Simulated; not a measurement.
# What HF and r²SCAN cost for CH9GeSSi

CH9GeSSi (SMILES [CH3][GeH2][SiH2][SH2+]) has 13 atoms, and is taken here with a charge of +1 and with spin multiplicity 1. A run at the r²SCAN-D4/def2-SVP level (127 basis functions) needed 2.6 s, on 2 threads of an Intel Xeon Platinum 8259CL (Cascade Lake). Every run below took under ten seconds.

Neighbour distances include: Ge–Si 2.38 Å, Ge–C 1.96 Å, Si–S 2.43 Å, Ge–H 1.50 to 1.51 Å. Single points, computed with an electronic-structure code. Hardware for each run: 2 threads of an Intel Xeon Platinum 8259CL (Cascade Lake).

| Method | Basis | Energy (hartree) | HOMO–LUMO gap (eV) | Wall time | Notes |
| --- | --- | --- | --- | --- | --- |
| r²SCAN-D4 | def2-SVP (127 functions) | −2807.35044 | 5.37 | 2.6 s | no search from other starts |
| HF | STO-3G (50 functions) | −2773.06512 | – | 0.42 s |  |

No cost ratio is given, since the runs differ in settings.

The r²SCAN-D4/def2-SVP run was launched with `dft run input.yaml --threads 2 --pin off --max-ram 4350MiB --events-out events.jsonl --progress --plain --runs-dir runs`.

Times are wall-clock times, each measured once on a shared host, where other jobs can slow it. The times of the program are those of a development build of December 2026. Unless noted, its times include a search for a lower state from other starts. Results belong to these settings; their convergence is not shown here.
